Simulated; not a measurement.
# How long does r²SCAN take for MgSi2NH6Cl?

MgSi2NH6Cl has 11 atoms, and is taken here as neutral and with spin multiplicity 1. A run at the r²SCAN-D4/def2-SVP level (116 basis functions) finished in 2.6 s, on 2 threads of an Intel Xeon Platinum 8375C (Ice Lake). Every run below took under ten seconds.

Neighbour distances: Mg–Cl 2.13 Å, N–Cl 2.13 Å, Si–N 1.71 Å, Si–H 1.46 to 1.47 Å. Single points, computed with an electronic-structure code. Each run used 2 threads of an Intel Xeon Platinum 8375C (Ice Lake).

| Method | Basis | Energy (hartree) | HOMO–LUMO gap (eV) | Wall time | Notes |
| --- | --- | --- | --- | --- | --- |
| r²SCAN-D4 | def2-SVP (116 functions) | −1297.00940 | 1.23 | 2.6 s | no search from other starts |
| HF | STO-3G (47 functions) | −1280.00028 | – | 0.46 s |  |

No cost ratio is given, since the runs differ in settings.

The r²SCAN-D4/def2-SVP run was launched with `dft run input.yaml --threads 2 --pin off --max-ram 5220MiB --events-out events.jsonl --progress --plain --runs-dir runs`.

Times are wall-clock times, each measured once on a host shared with other jobs, which makes it rough. The program was a development build of December 2026, and later builds may differ in speed. Unless noted, its times include a search for a lower state from other starts. The results hold for the settings shown, and need not be converged.
